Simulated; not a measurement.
# GeH5OBr at 2 levels of theory: results, times and hardware

GeH5OBr has 8 atoms, and is taken here as neutral and with spin multiplicity 1. A geometry optimisation at the B3LYP-D4/def2-SVP level (103 basis functions) finished in 31 s, on 2 threads of an Intel Xeon Platinum 8259CL (Cascade Lake). Every run below took under a minute.

Neighbour distances at the start: Ge–O 1.79 Å, Br–H 1.50 Å, Ge–H 1.53 to 1.55 Å, O–H 0.97 Å. No bond of normal length joins GeH4O and HBr, which come within 2.20 Å. Geometry optimisation, computed with an electronic-structure code. Settings: def2-SVP (103 functions). B3LYP-D4 took 31 s on 2 threads of an Intel Xeon Platinum 8259CL (Cascade Lake). Result: energy −4728.85240 hartree, dipole 3.90 D.

Neighbour distances at the start: Ge–O 1.85 Å, Br–H 1.49 Å, Ge–H 1.54 to 1.55 Å, O–H 0.98 Å. No bond of normal length joins GeH4O and HBr, which come within 2.26 Å. Geometry optimisation, run with an electronic-structure code. Settings: def2-mTZVP (111 functions). PBE-D4 took 19 s on 2 threads of an Arm Neoverse V2. Result: energy −4728.63395 hartree, dipole 4.32 D.

The B3LYP-D4/def2-SVP run was launched with `dft run input.yaml --threads 2 --pin off --max-ram 3072MiB --backend cpu --events-out ev --progress --plain --runs-dir out`.

Times are wall-clock times, each measured once on a shared host, where other jobs can slow it. The times of the program are those of a development build of December 2026. Unless noted, its times include a search for a lower state from other starts. Results belong to these settings; their convergence is not shown here.
